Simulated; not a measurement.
How long does HSE06 take for Li63YO32?

The system is a supercell of composition Li63YO32 with a charge of +1 per cell. A run at the HSE06 level (96 atoms, 1×1×1 shifted k mesh) took 22 s, on one NVIDIA GB200 GPU and 8 threads of an Arm Neoverse V2. Every run below took under a minute.

Cell: 96 atoms, edges of 9.160 Å, angles of 90°, 8.01 Å³ per atom. Single point with forces, populations and analysis of states, run with an electronic-structure code. Settings: plane waves to 420 eV with PAW; a 1×1×1 shifted k mesh; spin-polarised; symmetry off. HSE06 took 22 s on one NVIDIA GB200 GPU and 8 threads of an Arm Neoverse V2. Result: gap 1.98 eV, largest force 0.130 eV/Å, net moment 1.00 μB.

Starting cell: 96 atoms, edges of 9.160 Å, angles of 90°, 8.01 Å³ per atom. Its atoms' positions may differ from those above. Relaxation of the atoms, computed with an electronic-structure code. Further output: populations. Settings: plane waves to 420 eV with PAW; a 1×1×1 shifted k mesh; spin-polarised; symmetry off. PBEsol took 7.9 s on one NVIDIA GB200 GPU and 8 threads of an Arm Neoverse V2. Result: gap 0.89 eV, net moment 1.00 μB.

The HSE06 run was launched with:
    dft run in.yaml --threads 8 --pin off --max-ram 118750MiB --runs-dir r --events-out ev --progress --plain --backend cuda --devices 0, --max-vram 170GiB

Times are wall-clock times, each measured once on a host shared with other jobs, which makes it rough. Other jobs may have used the GPU too. The times of the program are those of a development build of December 2026. With spin, its times can include a search for a lower state. Gaps lie between the cell's highest filled and lowest empty level on the k mesh. Results belong to these settings; their convergence is not shown here.
